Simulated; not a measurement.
# C3H12GeSi at 3 levels of theory: results, times and hardware

C3H12GeSi (SMILES CC[SiH2][GeH2][CH3]) has 17 atoms, and is taken here as neutral and with spin multiplicity 1. A run at the CCSD(T)/def2-SVP level (152 basis functions) took 31 s, on 4 threads of an Arm Neoverse V1.

Neighbour distances include: Ge–Si 2.39 Å, Ge–C 1.96 Å, Si–C 1.89 Å, C–C 1.53 Å. Single points, computed with an electronic-structure code. Each run used 4 threads of an Arm Neoverse V1.
- MP2 (def2-TZVPP, 351 functions; 17 frozen orbitals): 9.3 s; energy −2485.88414 hartree, correlation energy −0.93012 hartree
- CCSD(T) (def2-SVP, 152 functions; 17 frozen orbitals): 31 s; energy −2485.33200 hartree, correlation energy −0.87423 hartree

No cost ratio is given, since the runs differ in settings.

Another geometry was used too. Neighbour distances include: Ge–Si 2.35 Å, Ge–C 1.98 Å, Si–C 1.90 Å, C–C 1.52 Å. Single point, run with an electronic-structure code. Settings: def2-SVP (152 functions); no search from other starts. r²SCAN-D4 took 2.1 s on 4 threads of an Arm Neoverse V1. Result: energy −2487.49053 hartree.

The CCSD(T)/def2-SVP run was launched with `dft run input.yaml --threads 4 --pin off --max-ram 7830MiB --events-out events.jsonl --progress --plain --runs-dir runs`.

Times are wall-clock times, each measured once on a shared host, where other jobs can slow it. The times of the program are those of a development build of December 2026. Unless noted, its times include a search for a lower state from other starts. The results hold for the settings shown, and need not be converged.
